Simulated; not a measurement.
# The cost of calculations on C4H5NSeSi

C4H5NSeSi (SMILES N#CC1=C[Se][SiH2]C1) has 12 atoms, and is taken here as neutral and with spin multiplicity 1. A run at the CCSD(T)/def2-SVP level (145 basis functions) needed 35 s, on 4 threads of an Arm Neoverse V1.

Neighbour distances include: Si–Se 2.32 Å, C–Se 1.90 Å, Si–C 1.91 Å, C–N 1.18 Å. Single points, run with an electronic-structure code. Hardware for each run: 4 threads of an Arm Neoverse V1.
- MP2 (def2-TZVPP, 315 functions; 19 frozen orbitals): 12 s; energy −2898.90087 hartree, correlation energy −1.20964 hartree
- CCSD(T) (def2-SVP, 145 functions; 19 frozen orbitals): 35 s; energy −2898.14486 hartree, correlation energy −1.08899 hartree

No cost ratio is given, since the runs differ in settings.

Another geometry was used too. Neighbour distances include: Si–Se 2.29 Å, C–Se 1.88 Å, Si–C 1.91 Å, C–N 1.15 Å. Single point, computed with an electronic-structure code. Settings: def2-SVP (145 functions); no search from other starts. r²SCAN-D4 took 2.1 s on 4 threads of an Arm Neoverse V1. Result: energy −2900.53257 hartree.

The CCSD(T)/def2-SVP run was launched with `dft run input.yaml --threads 4 --pin off --max-ram 7830MiB --events-out events.jsonl --progress --plain --runs-dir runs`.

Times are wall-clock times, each measured once on a host shared with other jobs, which makes it rough. The times of the program are those of a development build of December 2026. Unless noted, its times include a search for a lower state from other starts. The results hold for the settings shown, and need not be converged.
